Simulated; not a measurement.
# CdGa26As26 at 3 levels of theory: results, times and hardware

The system is a supercell of composition CdGa26As26. A run at the HSE06 level (53 atoms, 1×1×1 shifted k mesh) needed 37 s, on one NVIDIA H100 GPU and 2 threads of an AMD EPYC 7R13 (Zen 3), building on an earlier run.

Cell: 53 atoms, edges of 12.017 Å, angles of 60°, 23.15 Å³ per atom. Single points with forces, run with an electronic-structure code. Settings: no spin polarisation. Hardware for each run: one NVIDIA H100 GPU and 2 threads of an AMD EPYC 7R13 (Zen 3).

| Method | Basis | k mesh | Gap (eV) | Largest force (eV/Å) | Wall time | Notes |
| --- | --- | --- | --- | --- | --- | --- |
| PBE | PAW (an earlier set), 420 eV | 2×2×2 shifted | 0.36 | 0.030 | 14 s | started from an earlier run; also populations and analysis of states |
| r²SCAN | PAW (an earlier set), 500 eV | 2×2×2 shifted | 0.50 | 0.241 | 6.7 s |  |
| HSE06 | PAW (an earlier set), 420 eV | 1×1×1 shifted | – | 0.379 | 37 s | started from an earlier run; also populations and analysis of states |

No ratio to PBE is drawn for r²SCAN or HSE06, since the runs differ in settings. At one k point in this cell, the results of HSE06 may be off.

Each time is the wall time of a single run on a shared host, where other jobs can slow it. Other jobs may have used the GPU too. The times of the program are those of a development build of December 2026. Gaps lie between the cell's highest filled and lowest empty level on the k mesh. The results hold for the settings shown, and need not be converged.
